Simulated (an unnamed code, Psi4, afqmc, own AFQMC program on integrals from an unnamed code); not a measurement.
# The cost of calculations on AlO

AlO has 2 atoms, and is taken here as neutral and with spin multiplicity 4, which need not be its ground state. A run at the CCSDT(Q)/aug-cc-pVTZ level (96 basis functions) finished in 34 s in the unnamed code, on one NVIDIA H100 GPU and 2 threads of an AMD EPYC 7R13 (Zen 3).

Neighbour distances: Al–O 1.66 Å. Single points, computed with the unnamed code.

| Method | Basis | Energy (hartree) | Correlation energy (hartree) | Wall time | Hardware | Notes |
| --- | --- | --- | --- | --- | --- | --- |
| PBE | aug-cc-pVTZ (96 functions) | −317.30001 | – | 17 s | 1 × NVIDIA H100 + 2 threads, AMD EPYC 7R13 (Zen 3) | unrestricted |
| r²SCAN | aug-cc-pVTZ (96 functions) | −317.45945 | – | 19 s | 1 × NVIDIA H100 + 2 threads, AMD EPYC 7R13 (Zen 3) | unrestricted |
| HF | aug-cc-pVTZ (96 functions) | −316.71917 | – | 3.8 s | 1 thread, AMD EPYC 7R13 (Zen 3) | unrestricted |
| B3LYP | aug-cc-pVTZ (96 functions) | −317.53517 | – | 14 s | 1 × NVIDIA H100 + 2 threads, AMD EPYC 7R13 (Zen 3) | unrestricted |
| PBE0 | aug-cc-pVTZ (96 functions) | −317.32526 | – | 12 s | 1 × NVIDIA H100 + 2 threads, AMD EPYC 7R13 (Zen 3) | unrestricted |
| ωB97M-V | aug-cc-pVTZ (96 functions) | −317.47248 | – | 16 s | 1 × NVIDIA H100 + 2 threads, AMD EPYC 7R13 (Zen 3) | unrestricted |
| B2PLYP | aug-cc-pVTZ (96 functions) | −317.35513 | – | 20 s | 1 × NVIDIA H100 + 2 threads, AMD EPYC 7R13 (Zen 3) | 6 frozen orbitals; unrestricted |
| RPA@PBE | aug-cc-pVTZ (96 functions) | −317.09968 | −0.40578 | 30 s | 1 × NVIDIA H100 + 2 threads, AMD EPYC 7R13 (Zen 3) | 6 frozen orbitals; unrestricted |
| FIC-NEVPT4(SD)(7,8) | 6-31G (22 functions) | −316.72160 | – | 5.5 s | 1 thread, Intel Xeon 6975P-C (Granite Rapids) | frozen core; restricted open-shell |
| CCSD(T) | aug-cc-pVTZ (96 functions) | −316.95984 | −0.24066 | 36 s | 1 × NVIDIA H100 + 2 threads, AMD EPYC 7R13 (Zen 3) | 6 frozen orbitals; unrestricted |
| CCSDT(Q) | aug-cc-pVTZ (96 functions) | −316.96479 | −0.24561 | 34 s | 1 × NVIDIA H100 + 2 threads, AMD EPYC 7R13 (Zen 3) | 6 frozen orbitals; unrestricted |

No ratio to PBE/aug-cc-pVTZ is drawn for the higher levels, because of different hardware or settings or searches for a lower state. CCSDT(Q)/aug-cc-pVTZ lies 4.95 millihartree below CCSD(T)/aug-cc-pVTZ. A busy host probably lengthened several of these runs.

Another geometry was used too. Neighbour distances: Al–O 1.78 Å. The geometry need not be a minimum. Single points, computed with the unnamed code.

| Method | Basis | Energy (hartree) | Correlation energy (hartree) | Wall time | Hardware | Notes |
| --- | --- | --- | --- | --- | --- | --- |
| PBE | cc-pVTZ (64 functions) | −317.30722 | – | 22 s | 1 thread, Intel Xeon at 2.5 GHz | unrestricted |
| MP2 | 6-31G (22 functions) | −316.73003 | −0.09894 | 0.39 s | 1 thread, Arm Neoverse V2 | 6 frozen orbitals; unrestricted |
| full CI | 6-31G (22 functions) | −316.75162 | – | 54 s | 1 thread, Intel Xeon at 2.5 GHz | 6 frozen orbitals; restricted open-shell |
| full CI | cc-pVDZ (32 functions) | −316.87416 | – | 48 s | 1 × NVIDIA H100 + 2 threads, AMD EPYC 7R13 (Zen 3) | 6 frozen orbitals; restricted open-shell |

No ratio to PBE/cc-pVTZ is drawn for MP2/6-31G, full CI/6-31G or full CI/cc-pVDZ, since the runs differ in hardware or settings. A busy host probably lengthened the run of PBE/cc-pVTZ.

The geometry is the same as just above. Single point, computed with afqmc (an in-house AFQMC program). Settings: 6-31G (22 functions); unrestricted; 9 correlated electrons; integrals made beforehand. AFQMC/HF (phaseless, with the HF trial state; statistical error 0.86 millihartree). Result: energy −316.74552 hartree.

Another geometry was used too. Neighbour distances: Al–O 1.62 Å. Single points, run with Psi4 1.11. Settings: def2-TZVPPD (88 functions); unrestricted.

| Method | Energy (hartree) | Correlation energy (hartree) | Dipole (D) | Notes |
| --- | --- | --- | --- | --- |
| PBE | −317.29704 | – | 0.89 |  |
| M06-L | −317.48530 | – | 0.77 |  |
| HF | −316.70662 | – | 1.19 |  |
| ωB97M-V | −317.46048 | – | 0.96 |  |
| DSD-PBEP86 | −317.12453 | – | – | 6 frozen orbitals; density fitting for correlation |
| MP2 | −316.91716 | −0.21054 | – | 6 frozen orbitals |
| MP3 | −316.92942 | −0.22280 | – | 6 frozen orbitals |
| CCSD(T) | −316.94026 | −0.23364 | – | 6 frozen orbitals |

MP2 gives 90 % of the correlation energy of CCSD(T).

The CCSDT(Q)/aug-cc-pVTZ run was launched with `dft run in.yaml --threads 2 --pin off --events-out ev --progress --plain --max-ram 24576MiB --backend cuda --devices 0, --max-vram 18GiB`.

Times are wall-clock times, each measured once on a shared host, where other jobs can slow it. Other jobs may have used the GPU too. The unnamed code was a development build of December 2026, and later builds may differ in speed. Unless noted, its times include a search for a lower state from other starts. The results hold for the settings shown, and need not be converged.
